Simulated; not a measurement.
# SnH2S2F2: results and run times by method

SnH2S2F2 has 7 atoms, and is taken here with a charge of +1 and with spin multiplicity 2. A run at the CCSD(T)/def2-SVP level (100 basis functions) took 4.9 min, on 1 thread of an Arm Neoverse V2.

Neighbour distances: Sn–S 2.36 Å, Sn–F 1.90 to 1.91 Å, S–H 1.35 Å. Single points, computed with an electronic-structure code. Settings: def2-SVP (100 functions); unrestricted; core potential. Each one ran with 1 thread of an Arm Neoverse V2.

| Method | Energy (hartree) | Correlation energy (hartree) | Wall time | Notes |
| --- | --- | --- | --- | --- |
| PBE | −1210.36671 | – | 29 s |  |
| revPBE | −1210.73105 | – | 28 s |  |
| r²SCAN | −1210.83831 | – | 73 s |  |
| HF | −1207.77999 | – | 20 s |  |
| B3LYP | −1210.98720 | – | 53 s |  |
| PBE0 | −1210.42001 | – | 58 s |  |
| ωB97M-V | −1210.72966 | – | 4.3 min |  |
| B2PLYP | −1210.17595 | – | 50 s | 16 frozen orbitals |
| MP2 | −1208.49884 | −0.71885 | 18 s | 16 frozen orbitals |
| RPA@PBE | −1208.88190 | −1.21183 | 53 s | 16 frozen orbitals |
| CCSD(T) | −1208.55651 | −0.77652 | 4.9 min | 16 frozen orbitals |

No ratio to PBE is drawn for the higher levels, because of different settings or searches for a lower state. MP2 gives 93 % of the correlation energy of CCSD(T).

The CCSD(T) run was launched with `dft run run.yaml --threads 1 --pin off --max-ram 2610MiB --events-out events.jsonl --progress --plain --runs-dir runs`.

Each time is the wall time of a single run on a host shared with other jobs, which makes it rough. The program was a development build of December 2026, and later builds may differ in speed. Unless noted, its times include a search for a lower state from other starts. Results belong to these settings; their convergence is not shown here.
